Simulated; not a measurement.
# CH7BSeSi at 11 levels of theory: results, times and hardware

CH7BSeSi (SMILES C[Se]B[SiH3]) has 11 atoms, and is taken here as neutral and with spin multiplicity 1. A run at the CCSD(T)/def2-TZVPP level (250 basis functions) needed 2.9 min, on 4 threads of an AMD EPYC 7R43 (Zen 3).

Neighbour distances include: C–Se 1.95 Å, B–Se 1.88 Å, B–Si 2.00 Å, Si–H 1.49 Å. Single points, computed with an electronic-structure code. Each run used 4 threads of an AMD EPYC 7R43 (Zen 3).

| Method | Basis | Energy (hartree) | Correlation energy (hartree) | HOMO–LUMO gap (eV) | Dipole (D) | Wall time | Notes |
| --- | --- | --- | --- | --- | --- | --- | --- |
| BLYP-D4 | def2-TZVPP (250 functions) | −2758.24914 | – | 4.00 | – | 2.5 s |  |
| revPBE-D4 | def2-TZVPP (250 functions) | −2757.99163 | – | 4.02 | – | 2.3 s |  |
| B97M-V | def2-TZVPP (250 functions) | −2757.74723 | – | 4.43 | – | 9.0 s |  |
| r²SCAN-D4 | def2-TZVPP (250 functions) | −2758.16399 | – | 4.42 | 2.33 | 4.8 s | also forces |
| BHLYP-D4 | def2-TZVPP (250 functions) | −2758.20271 | – | 7.76 | – | 3.6 s |  |
| HSE06-D4 | def2-TZVPP (250 functions) | −2757.74729 | – | 5.10 | – | 3.7 s |  |
| PBE0-D4 | def2-TZVPP (250 functions) | −2757.75629 | – | 5.87 | – | 3.5 s |  |
| B2PLYP | def2-TZVPP (250 functions) | −2757.67439 | – | – | – | 6.5 s | 16 frozen orbitals |
| MP2 | def2-QZVPP (483 functions) | −2756.51210 | −1.01450 | – | – | 27 s | 16 frozen orbitals |
| RPA@PBE | def2-TZVPP (250 functions) | −2756.56368 | −1.18269 | – | – | 6.0 s | 16 frozen orbitals |
| CCSD(T) | def2-TZVPP (250 functions) | −2756.20352 | −0.76505 | – | – | 2.9 min | 16 frozen orbitals |

On like hardware and at like settings, B2PLYP/def2-TZVPP took about 2.6 times as long as BLYP-D4/def2-TZVPP, RPA@PBE/def2-TZVPP about 2.4 times and CCSD(T)/def2-TZVPP about 70 times. No ratio to BLYP-D4/def2-TZVPP is drawn for r²SCAN-D4/def2-TZVPP or MP2/def2-QZVPP, since the runs differ in settings.

The CCSD(T)/def2-TZVPP run was launched with `dft run in.yaml --threads 4 --pin off --events-out ev --progress --plain --max-ram 10444MiB`.

Each time is the wall time of a single run on a shared host, where other jobs can slow it. The program was a development build of December 2026, and later builds may differ in speed. Unless noted, its times include a search for a lower state from other starts. The results hold for the settings shown, and need not be converged.
